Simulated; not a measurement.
# How long does r²SCAN take for CH3GeLiSn?

CH3GeLiSn has 7 atoms, and is taken here as neutral and with spin multiplicity 1. A run at the r²SCAN-D4/def2-SVP level (96 basis functions) took 2.3 s, on 2 threads of an Arm Neoverse V1. Every run below took under ten seconds.

Neighbour distances include: Sn–Ge 2.64 Å, Sn–C 2.44 Å, Li–Sn 2.65 Å, Ge–C 1.94 Å. Single points, computed with an electronic-structure code. Each run used 2 threads of an Arm Neoverse V1.
- r²SCAN-D4 (def2-SVP, 96 functions; no search from other starts; core potential): 2.3 s; energy −2338.45010 hartree
- HF (STO-3G, 58 functions): 0.75 s; energy −8061.45517 hartree

No cost ratio is given, since the runs differ in settings.

The r²SCAN-D4/def2-SVP run was launched with `dft run input.yaml --threads 2 --pin off --max-ram 4350MiB --events-out events.jsonl --progress --plain --runs-dir runs`.

Each time is the wall time of a single run on a shared host, where other jobs can slow it. The times of the program are those of a development build of December 2026. Unless noted, its times include a search for a lower state from other starts. The results hold for the settings shown, and need not be converged.
